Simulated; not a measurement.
# The cost of calculations on C2H2Al2B

C2H2Al2B has 7 atoms, and is taken here with a charge of −1 and with spin multiplicity 1. A run at the CCSD(T)/def2-SVPD level (124 basis functions) took 10 s, on 2 threads of an Arm Neoverse V1. Every run below took under a minute.

Neighbour distances include: Al–Al 2.73 Å, Al–C 1.97 to 2.31 Å, C–C 1.44 Å, B–C 1.48 Å. Single points, run with an electronic-structure code. Each one ran with 2 threads of an Arm Neoverse V1.

| Method | Basis | Energy (hartree) | Correlation energy (hartree) | Wall time | Notes |
| --- | --- | --- | --- | --- | --- |
| MP2 | def2-TZVPPD (241 functions) | −585.92643 | −0.55048 | 7.2 s | 13 frozen orbitals |
| CCSD(T) | def2-SVPD (124 functions) | −585.63946 | −0.53784 | 10 s | 13 frozen orbitals |

No cost ratio is given, since the runs differ in settings.

The CCSD(T)/def2-SVPD run was launched with `dft run input.yaml --threads 2 --pin off --max-ram 4350MiB --events-out events.jsonl --progress --plain --runs-dir runs`.

Times are wall-clock times, each measured once on a host shared with other jobs, which makes it rough. The program was a development build of December 2026, and later builds may differ in speed. Unless noted, its times include a search for a lower state from other starts. The results hold for the settings shown, and need not be converged.
